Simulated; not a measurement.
# The cost of calculations on GaBr2F

GaBr2F (SMILES [F][Ga]([Br])[Br]) has 4 atoms, and is taken here as neutral and with spin multiplicity 1. A run at the CCSD(T)/def2-TZVPP level (175 basis functions) took 24 s, on 4 threads of an AMD EPYC 7R43 (Zen 3).

Neighbour distances: Ga–Br 2.25 Å, Ga–F 1.74 Å. Single points, computed with an electronic-structure code. Each run used 4 threads of an AMD EPYC 7R43 (Zen 3).

| Method | Basis | Energy (hartree) | Correlation energy (hartree) | HOMO–LUMO gap (eV) | Dipole (D) | Wall time | Notes |
| --- | --- | --- | --- | --- | --- | --- | --- |
| LDA | def2-TZVPP (175 functions) | −7162.44347 | – | 4.44 | – | 1.0 s |  |
| revPBE-D4 | def2-TZVPP (175 functions) | −7172.60100 | – | 4.68 | – | 1.4 s |  |
| B97M-V | def2-TZVPP (175 functions) | −7171.88138 | – | 5.26 | – | 5.5 s |  |
| r²SCAN-D4 | def2-TZVPP (175 functions) | −7173.13728 | – | 5.21 | 1.06 | 3.6 s | also forces |
| CAM-B3LYP-D4 | def2-TZVPP (175 functions) | −7173.56592 | – | 9.09 | – | 3.4 s |  |
| HSE06-D4 | def2-TZVPP (175 functions) | −7172.28047 | – | 6.07 | – | 3.1 s |  |
| PBE0-D4 | def2-TZVPP (175 functions) | −7172.27562 | – | 6.83 | – | 3.0 s |  |
| PBE-QIDH | def2-TZVPP (175 functions) | −7171.30967 | – | – | – | 3.9 s | 28 frozen orbitals |
| MP2 | def2-QZVPP (324 functions) | −7169.79585 | −1.91391 | – | – | 13 s | 28 frozen orbitals |
| RPA@PBE | def2-TZVPP (175 functions) | −7169.14339 | −1.48179 | – | – | 3.7 s | 28 frozen orbitals |
| CCSD(T) | def2-TZVPP (175 functions) | −7168.78142 | −1.04298 | – | – | 24 s | 28 frozen orbitals |

With matching settings and hardware, PBE-QIDH/def2-TZVPP took about 3.9 times as long as LDA/def2-TZVPP, RPA@PBE/def2-TZVPP about 3.7 times and CCSD(T)/def2-TZVPP about 24 times. No ratio to LDA/def2-TZVPP is drawn for r²SCAN-D4/def2-TZVPP or MP2/def2-QZVPP, since the runs differ in settings.

The CCSD(T)/def2-TZVPP run was launched with `dft run in.yaml --threads 4 --pin off --events-out ev --progress --plain --max-ram 10444MiB`.

Each time is the wall time of a single run on a shared host, where other jobs can slow it. The times of the program are those of a development build of December 2026. Unless noted, its times include a search for a lower state from other starts. The results hold for the settings shown, and need not be converged.
